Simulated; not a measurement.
# How long does CCSD(T) take for BN2?

BN2 has 3 atoms, and is taken here with a charge of −1 and with spin multiplicity 1. A run at the CCSD(T)/def2-TZVPPD level (111 basis functions) finished in 6.0 s, on 4 threads of an Arm Neoverse V2, building on an earlier run. Every run below took under ten seconds.

Neighbour distances: B–N 1.33 Å. Single points, computed with an electronic-structure code. Settings: no search from other starts; started from an earlier run. Hardware for each run: 4 threads of an Arm Neoverse V2.

| Method | Basis | Energy (hartree) | Correlation energy (hartree) | HOMO–LUMO gap (eV) | Wall time | Notes |
| --- | --- | --- | --- | --- | --- | --- |
| PBE-D4 | def2-TZVPD (111 functions) | −134.15509 | – | – | 1.9 s | also forces |
| r²SCAN-D4 | def2-TZVPD (111 functions) | −134.23029 | – | – | 2.4 s |  |
| PBE0-D4 | def2-TZVPD (111 functions) | −134.13824 | – | 1.80 | 1.8 s |  |
| r²SCAN0-D4 | def2-TZVPD (111 functions) | −134.19743 | – | 2.06 | 2.5 s |  |
| PBE-QIDH | def2-TZVPD (111 functions) | −134.10901 | – | – | 1.6 s | 3 frozen orbitals |
| CCSD(T) | def2-TZVPPD (111 functions) | −134.04021 | −0.53584 | – | 6.0 s | 3 frozen orbitals |

No ratio to PBE-D4/def2-TZVPD is drawn for the higher levels, since the runs differ in settings. The highest filled level lies above zero in at least one run, where the extra charge is then held only by the finite basis.

The CCSD(T)/def2-TZVPPD run was launched with `dft run in.yaml --threads 4 --pin off --events-out ev --progress --plain --max-ram 3916MiB`.

Each time is the wall time of a single run on a host shared with other jobs, which makes it rough. The times of the program are those of a development build of December 2026. Results belong to these settings; their convergence is not shown here.
